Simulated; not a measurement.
# What r²SCAN and HSE06 cost for Al32P32H

The system is a supercell of composition Al32P32H. A run at the HSE06 level (65 atoms, 1×1×1 shifted k mesh) needed 19 s, on one NVIDIA GB200 GPU and 8 threads of an Arm Neoverse V2.

Cell: 65 atoms, edges of 10.940 Å, angles of 90°, 20.14 Å³ per atom. Single points with forces, populations and analysis of states, run with an electronic-structure code. Settings: a 1×1×1 shifted k mesh; spin-polarised; symmetry off. Each one ran with one NVIDIA GB200 GPU and 8 threads of an Arm Neoverse V2.

| Method | Basis | Gap (eV) | Largest force (eV/Å) | Net moment (μB) | Wall time |
| --- | --- | --- | --- | --- | --- |
| r²SCAN | PAW, 500 eV | 0.96 | 0.092 | 1.00 | 6.1 s |
| HSE06 | PAW, 420 eV | – | 0.125 | – | 19 s |

No cost ratio is given, since the runs differ in settings. At one k point in this cell, the results of HSE06 may be off.

The HSE06 run was launched with `dft run in.yaml --threads 8 --pin off --max-ram 118750MiB --runs-dir r --events-out ev --progress --plain --backend cuda --devices 0, --max-vram 170GiB`.

Each time is the wall time of a single run on a shared host, where other jobs can slow it. Other jobs may have used the GPU too. The times of the program are those of a development build of December 2026. With spin, its times can include a search for a lower state. Gaps lie between the cell's highest filled and lowest empty level on the k mesh. Results belong to these settings; their convergence is not shown here.
